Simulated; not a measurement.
# Timings for C4H12GeO: r²SCAN, CCSD(T) and more

C4H12GeO (SMILES CC[O][GeH2][CH2]C) has 18 atoms, and is taken here as neutral and with spin multiplicity 1. A run at the CCSD(T)/def2-SVP level (162 basis functions) took 19 s, on 4 threads of an Intel Xeon 6975P-C (Granite Rapids). Every run below took under a minute.

Neighbour distances include: Ge–O 1.79 Å, Ge–C 1.94 Å, C–O 1.40 Å, C–C 1.51 to 1.52 Å. Single points, run with an electronic-structure code. Each run used 4 threads of an Intel Xeon 6975P-C (Granite Rapids).
- MP2 (def2-TZVPP, 371 functions; 14 frozen orbitals): 7.8 s; energy −2310.00330 hartree, correlation energy −1.20666 hartree
- CCSD(T) (def2-SVP, 162 functions; 14 frozen orbitals): 19 s; energy −2309.36118 hartree, correlation energy −1.09472 hartree

No cost ratio is given, since the runs differ in settings.

Another geometry was used too. Neighbour distances include: Ge–O 1.76 Å, Ge–C 1.98 Å, C–O 1.41 Å, C–C 1.52 Å. Single point, run with an electronic-structure code. Settings: def2-SVP (162 functions); no search from other starts. r²SCAN-D4 took 1.1 s on 4 threads of an Intel Xeon 6975P-C (Granite Rapids). Result: energy −2311.30293 hartree.

The CCSD(T)/def2-SVP run was launched with `dft run input.yaml --threads 4 --pin off --max-ram 7830MiB --events-out events.jsonl --progress --plain --runs-dir runs`.

Each time is the wall time of a single run on a shared host, where other jobs can slow it. The program was a development build of December 2026, and later builds may differ in speed. Unless noted, its times include a search for a lower state from other starts. The results hold for the settings shown, and need not be converged.
